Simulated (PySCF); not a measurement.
# C2H13NOSi3: results and run times by method

C2H13NOSi3 (SMILES CCO[SiH2]N([SiH3])[SiH3]) has 20 atoms, and is taken here as neutral and with spin multiplicity 1. An NMR calculation at the PBE0/pcSseg-1 level (205 basis functions) finished in 65 s in PySCF, on 1 thread of an Arm Neoverse N1. Every run below took under five minutes.

Neighbour distances include: Si–O 1.66 Å, Si–N 1.74 to 1.76 Å, C–O 1.41 Å, C–C 1.51 Å. TDDFT calculation with polarisability, computed with PySCF 2.14.0 (with in-house routines). Settings: def2-SVPD (259 functions); density fitting; continuum solvent, acetone. CAM-B3LYP (6 singlets) took 2.2 min on 1 thread of an Arm Neoverse N1. Result: lowest singlet excitation 6.46 eV, HOMO–LUMO gap 9.78 eV.

The geometry is the same as above. NMR calculation, computed with PySCF 2.14.0 (with in-house routines). Settings: pcSseg-1 (205 functions); density fitting; continuum solvent, chloroform. PBE0 took 65 s on 1 thread of an Arm Neoverse N1. Result: mean C shielding 143.4 ppm, mean H shielding 27.44 ppm, HOMO–LUMO gap 7.68 eV.

Each time is the wall time of a single run on a host shared with other jobs, which makes it rough. The results hold for the settings shown, and need not be converged.
